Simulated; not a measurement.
# C3H8Al: results and run times by method

C3H8Al (SMILES C[CH2][Al+][CH3]) has 12 atoms, and is taken here with a charge of +1 and with spin multiplicity 1. A run at the CCSD(T)/def2-SVP level (100 basis functions) finished in 6.9 s, on 1 thread of an Arm Neoverse V2.

Neighbour distances: Al–C 1.93 to 1.95 Å, C–C 1.55 Å, C–H 1.09 to 1.10 Å. Single points, run with an electronic-structure code. Each one ran with 1 thread of an Arm Neoverse V2.
- PBE0 (def2-TZVPD, 226 functions; also forces): 10 s; energy −361.08449 hartree, HOMO–LUMO gap 6.72 eV
- MP2 (def2-TZVPP, 247 functions; 8 frozen orbitals): 6.3 s; energy −360.57480 hartree, correlation energy −0.58602 hartree
- CCSD(T) (def2-SVP, 100 functions; 8 frozen orbitals): 6.9 s; energy −360.32355 hartree, correlation energy −0.54871 hartree

No ratio to PBE0/def2-TZVPD is drawn for MP2/def2-TZVPP or CCSD(T)/def2-SVP, since the runs differ in settings.

Another geometry was used too. Neighbour distances: Al–C 1.96 to 1.98 Å, C–C 1.55 Å, C–H 1.09 to 1.11 Å. Single point, run with an electronic-structure code. Settings: def2-SVP (100 functions); no search from other starts. r²SCAN-D4 took 3.3 s on 1 thread of an Arm Neoverse V2. Result: energy −361.02466 hartree.

The CCSD(T)/def2-SVP run was launched with `dft run input.yaml --threads 1 --pin off --max-ram 2610MiB --events-out events.jsonl --progress --plain --runs-dir runs`.

Each time is the wall time of a single run on a host shared with other jobs, which makes it rough. The times of the program are those of a development build of December 2026. Unless noted, its times include a search for a lower state from other starts. Results belong to these settings; their convergence is not shown here.
